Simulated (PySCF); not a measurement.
CH3FGaISi at 5 levels of theory: results, times and hardware

CH3FGaISi (SMILES [F][Ga]1[SiH2][CH]1I) has 8 atoms, and is taken here as neutral and with spin multiplicity 1. A run at the MP2/def2-SVP level (119 basis functions) took 80 s in PySCF, on 1 thread of an Intel Xeon at 2.7 GHz. Every run below took under five minutes.

Neighbour distances include: C–I 2.12 Å, Ga–Si 2.33 Å, Ga–F 1.74 Å, Ga–C 2.01 Å. Single points, run with PySCF 2.14.0. Hardware for each run: 1 thread of an Intel Xeon at 2.7 GHz.

Method  Basis                     Energy (hartree)  Correlation energy (hartree)  HOMO–LUMO gap (eV)  Dipole (D)  Wall time  Notes
r²SCAN  6-311G** (186 functions)  −9273.46346       –                             2.92                2.42        4.4 min    also forces
HF      def2-SVP (119 functions)  −2647.40520       –                             9.56                2.57        44 s       core potential; also forces
PBE0    def2-SVP (119 functions)  −2650.83315       –                             4.37                2.18        2.4 min    core potential; also forces
B2PLYP  STO-3G (67 functions)     −9177.85016       –                             –                   –           43 s       34 frozen orbitals
MP2     def2-SVP (119 functions)  −2648.15333       −0.74813                      –                   –           80 s       20 frozen orbitals; core potential; also forces

With matching settings and hardware, MP2/def2-SVP took about 0.56 times as long as PBE0/def2-SVP. A ratio under one can come from fewer iterations or a quieter host. No ratio to PBE0/def2-SVP is drawn for B2PLYP/STO-3G, since the runs differ in settings.

The MP2/def2-SVP run was launched with:
    OMP_NUM_THREADS=1 python input.py

Each time is the wall time of a single run on a host shared with other jobs, which makes it rough. Results belong to these settings; their convergence is not shown here.
